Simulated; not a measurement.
# MoAs: results and run times by method

The system is a crystal of composition MoAs. A relaxation of cell and atoms at the B3LYP level (2 atoms, 5×5×5 k mesh) needed 2.7 min, on one NVIDIA H100 GPU and 2 threads of an AMD EPYC 7R13 (Zen 3).

Starting cell: 2 atoms, space group R-3m, edges of 5.202 Å, angles of 33.4°, 19.00 Å³ per atom. Relaxations of cell and atoms, run with an electronic-structure code. Settings: plane waves to 420 eV with PAW; no spin polarisation.

| Method | k mesh | Relaxed volume (Å³/atom) | Gap (eV) | Wall time | Hardware | Notes |
| --- | --- | --- | --- | --- | --- | --- |
| PBE | 10×10×10 | 15.97 | none | 50 s | 2 threads, Intel Xeon at 2.5 GHz (Skylake/Cascade Lake) | also fields on a grid |
| HF | 5×5×5 | 16.62 | none | 6.7 min | 1 × NVIDIA H100 + 2 threads, AMD EPYC 7R13 (Zen 3) |  |
| B3LYP | 5×5×5 | 16.26 | none | 2.7 min | 1 × NVIDIA H100 + 2 threads, AMD EPYC 7R13 (Zen 3) |  |
| HSE06 | 5×5×5 | 15.40 | none | 2.2 min | 1 × NVIDIA H100 + 2 threads, AMD EPYC 7R13 (Zen 3) |  |
| PBE0 | 5×5×5 | 15.38 | none | 2.0 min | 1 × NVIDIA H100 + 2 threads, AMD EPYC 7R13 (Zen 3) | also fields on a grid |

No ratio to PBE is drawn for B3LYP, HSE06 or PBE0, since the runs differ in hardware and settings.

The cell is the same as at the start above. Single points with forces and stress, run with an electronic-structure code. Settings: a 10×10×10 k mesh; no spin polarisation. Each one ran with 2 threads of an Intel Xeon at 2.5 GHz (Skylake/Cascade Lake).

| Method | Basis | Gap (eV) | Pressure (GPa) | Wall time | Notes |
| --- | --- | --- | --- | --- | --- |
| PBE | PAW, 420 eV | none | −19.1 | 4.7 s | also fields on a grid |
| r²SCAN | PAW, 500 eV | none | −21.7 | 15 s | also bands on a path and band characters |

No ratio is drawn from the two times, since the runs differ in settings.

The r²SCAN run was launched with `dft run input.yaml --threads 2 --pin off --max-ram 5632MiB --backend cpu --events-out ev --progress --plain --runs-dir out`.

Times are wall-clock times, each measured once on a shared host, where other jobs can slow it. Other jobs may have used the GPU too. The program was a development build of December 2026, and later builds may differ in speed. The 5×5×5 mesh is coarse, and a denser one would cost more. Results belong to these settings; their convergence is not shown here.
